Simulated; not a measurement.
# Ca2TaSb3: results and run times by method

The system is a crystal of composition Ca2TaSb3. A relaxation of cell and atoms at the r²SCAN+rVV10 level (6 atoms, 6×6×6 k mesh) took 5.2 min, on 2 threads of an AMD EPYC 7R13 (Zen 3). Every run below took under ten minutes.

Starting cell: 6 atoms, space group Imm2, edges of 8.257 Å, angles of 146.9°, 60.8° and 130.5°, 38.54 Å³ per atom. Relaxation of cell and atoms, run with an electronic-structure code. Settings: plane waves to 500 eV with PAW; a 6×6×6 k mesh; no spin polarisation. r²SCAN+rVV10 took 5.2 min on 2 threads of an AMD EPYC 7R13 (Zen 3). Result: relaxed volume 39.04 Å³/atom, gap 0.99 eV.

Starting cell: 6 atoms, space group Imm2, edges of 7.668 Å, angles of 146.1°, 60.4° and 131.6°, 31.04 Å³ per atom. Relaxation of cell and atoms, run with an electronic-structure code. Settings: plane waves to 420 eV with PAW; a 6×6×6 k mesh; no spin polarisation. PBEsol took 97 s on 2 threads of an AMD EPYC 7R13 (Zen 3). Result: relaxed volume 38.54 Å³/atom, gap 0.75 eV.

The r²SCAN+rVV10 run was launched with `dft run input.yaml --threads 2 --pin off --max-ram 18432MiB --backend cpu --events-out ev --progress --plain --runs-dir out`.

Times are wall-clock times, each measured once on a shared host, where other jobs can slow it. The times of the program are those of a development build of December 2026. Gaps are read on the k mesh, which can miss the band edges. Results belong to these settings; their convergence is not shown here.
